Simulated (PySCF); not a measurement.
The cost of calculations on C7H8FNO

C7H8FNO (SMILES N#CC1(F)CCCC2OC21) has 18 atoms, and is taken here as neutral and with spin multiplicity 1. An NMR calculation at the HSE06/pcSseg-1 level (210 basis functions) needed 48 s in PySCF, on 1 thread of an Arm Neoverse V1. Every run below took under a minute.

Neighbour distances include: C–F 1.39 Å, C–O 1.39 to 1.40 Å, C–N 1.14 Å, C–C 1.46 to 1.53 Å. NMR calculations, run with PySCF 2.14.0 (with in-house routines). Settings: pcSseg-1 (210 functions); density fitting. Hardware for each run: 1 thread of an Arm Neoverse V1.

Method  Mean C shielding (ppm)  Mean H shielding (ppm)  HOMO–LUMO gap (eV)  Wall time  Notes
HSE06   128.7                   29.43                   7.25                48 s       continuum solvent, dichloromethane
PBE0    130.2                   29.61                   8.36                47 s       also field gradients

No cost ratio is given, since the runs differ in settings.

Each time is the wall time of a single run on a host shared with other jobs, which makes it rough. Results belong to these settings; their convergence is not shown here.
